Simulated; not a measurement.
# How long does r²SCAN take for AlSiNH6?

AlSiNH6 (SMILES [AlH3-][NH+]=[SiH2]) has 9 atoms, and is taken here as neutral and with spin multiplicity 1. A run at the r²SCAN-D4/def2-SVP level (80 basis functions) finished in 3.6 s, on 1 thread of an AMD EPYC (Zen 3).

Neighbour distances include: Si–N 1.64 Å, Al–N 2.01 Å, Si–H 1.45 to 1.46 Å, Al–H 1.57 to 1.59 Å. Single points, computed with an electronic-structure code. Each one ran with 1 thread of an AMD EPYC (Zen 3).
- r²SCAN-D4 (def2-SVP, 80 functions; no search from other starts): 3.6 s; energy −589.93975 hartree
- HF (STO-3G, 29 functions): 0.37 s; energy −581.77223 hartree

No cost ratio is given, since the runs differ in settings.

The r²SCAN-D4/def2-SVP run was launched with `dft run input.yaml --threads 1 --pin off --max-ram 2610MiB --events-out events.jsonl --progress --plain --runs-dir runs`.

Times are wall-clock times, each measured once on a host shared with other jobs, which makes it rough. The times of the program are those of a development build of December 2026. Unless noted, its times include a search for a lower state from other starts. Results belong to these settings; their convergence is not shown here.
